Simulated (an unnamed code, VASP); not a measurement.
# The cost of calculations on SrRu4Sb12

The system is a crystal of composition SrRu4Sb12. A run at the r²SCAN level (17 atoms, 6×6×6 k mesh) needed 76 min in VASP, with 4 MPI ranks on an Intel Xeon Platinum 8259CL (Cascade Lake).

Cell: 17 atoms, space group Im-3, edges of 8.044 Å, angles of 109.5°, 23.57 Å³ per atom. Single points with forces, stress and bands on a path, computed with VASP 6.6.1. Settings: plane waves to 520 eV with PAW (Ru_pv, Sb, Sr_sv); a 6×6×6 k mesh; no spin polarisation. Hardware for each run: 4 MPI ranks on an Intel Xeon Platinum 8259CL (Cascade Lake).

| Method | Gap (eV) | Pressure (GPa) | Largest force (eV/Å) | Wall time |
| --- | --- | --- | --- | --- |
| LDA | none | −2.0 | 0.041 | 29 min |
| PBEsol | none | 0.0 | 0.004 | 24 min |
| r²SCAN | none | 2.4 | 0.142 | 76 min |

No ratio to LDA is drawn for r²SCAN, since the runs differ in settings.

Starting cell: 17 atoms, space group Im-3, edges of 8.153 Å, angles of 109.5°, 24.54 Å³ per atom. Relaxation of the atoms, computed with the unnamed code. Settings: plane waves to 500 eV with PAW; a 6×6×6 k mesh; no spin polarisation; r²SCAN. Result: no gap.

The r²SCAN (VASP) run was launched with `mpirun -np 4 vasp_std > vasp.out`.

Each time is the wall time of a single run on a host shared with other jobs, which makes it rough. Results belong to these settings; their convergence is not shown here.
